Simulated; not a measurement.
# The cost of calculations on C2FMg

C2FMg (SMILES [C+]#[C][Mg][F]) has 4 atoms, and is taken here with a charge of +1 and with spin multiplicity 1. A run at the r²SCAN-D4/def2-SVP level (60 basis functions) took 19 s, on 1 thread of an AMD EPYC (Zen 3). Every run below took under a minute.

Neighbour distances: Mg–F 1.71 Å, Mg–C 2.14 Å, C–C 1.17 Å. Single points, run with an electronic-structure code. Each one ran with 1 thread of an AMD EPYC (Zen 3).
- r²SCAN-D4 (def2-SVP, 60 functions; no search from other starts): 19 s; energy −375.24492 hartree
- HF (STO-3G, 24 functions): 1.1 s; energy −369.48011 hartree

No cost ratio is given, since the runs differ in settings.

The r²SCAN-D4/def2-SVP run was launched with `dft run input.yaml --threads 1 --pin off --max-ram 2610MiB --events-out events.jsonl --progress --plain --runs-dir runs`.

Times are wall-clock times, each measured once on a shared host, where other jobs can slow it. The times of the program are those of a development build of December 2026. Unless noted, its times include a search for a lower state from other starts. The results hold for the settings shown, and need not be converged.
